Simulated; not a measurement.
Timings for C4H2BrNO: HF and r²SCAN

C4H2BrNO (SMILES N#CC1=C(Br)OC1) has 9 atoms, and is taken here as neutral and with spin multiplicity 1. A run at the r²SCAN-D4/def2-SVP level (126 basis functions) finished in 2.3 s, on 2 threads of an Intel Xeon at 2.7 GHz. Every run below took under ten seconds.

Neighbour distances include: C–Br 1.85 Å, C–O 1.36 to 1.44 Å, C–N 1.15 Å, C–C 1.35 to 1.51 Å. Single points, run with an electronic-structure code. Each one ran with 2 threads of an Intel Xeon at 2.7 GHz.

Method     Basis                     Energy (hartree)  Wall time  Notes
r²SCAN-D4  def2-SVP (126 functions)  −2856.98337       2.3 s      no search from other starts
HF         STO-3G (50 functions)     −2822.95024       0.49 s

No ratio is drawn from the two times, since the runs differ in settings.

The r²SCAN-D4/def2-SVP run was launched with:
    dft run input.yaml --threads 2 --pin off --max-ram 4350MiB --events-out events.jsonl --progress --plain --runs-dir runs

Each time is the wall time of a single run on a host shared with other jobs, which makes it rough. The times of the program are those of a development build of December 2026. Unless noted, its times include a search for a lower state from other starts. The results hold for the settings shown, and need not be converged.
